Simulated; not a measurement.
# CH7Ge2: results and run times by method

CH7Ge2 has 10 atoms, and is taken here with a charge of +1 and with spin multiplicity 1. A run at the CCSD(T)/def2-SVP level (113 basis functions) took 15 s, on 2 threads of an Arm Neoverse V1. Every run below took under a minute.

Neighbour distances: Ge–Ge 2.64 Å, Ge–C 1.95 Å, Ge–H 1.52 to 1.77 Å, C–H 1.10 Å. Single points, computed with an electronic-structure code. Hardware for each run: 2 threads of an Arm Neoverse V1.

| Method | Basis | Energy (hartree) | Correlation energy (hartree) | HOMO–LUMO gap (eV) | Wall time | Notes |
| --- | --- | --- | --- | --- | --- | --- |
| PBE0 | def2-TZVPD (208 functions) | −4195.46191 | – | 7.36 | 9.3 s | also forces |
| MP2 | def2-TZVPP (225 functions) | −4193.09653 | −0.68333 | – | 6.3 s | 19 frozen orbitals |
| CCSD(T) | def2-SVP (113 functions) | −4192.48457 | −0.64747 | – | 15 s | 19 frozen orbitals |

No ratio to PBE0/def2-TZVPD is drawn for MP2/def2-TZVPP or CCSD(T)/def2-SVP, since the runs differ in settings.

The CCSD(T)/def2-SVP run was launched with `dft run input.yaml --threads 2 --pin off --max-ram 4350MiB --events-out events.jsonl --progress --plain --runs-dir runs`.

Each time is the wall time of a single run on a host shared with other jobs, which makes it rough. The times of the program are those of a development build of December 2026. Unless noted, its times include a search for a lower state from other starts. Results belong to these settings; their convergence is not shown here.
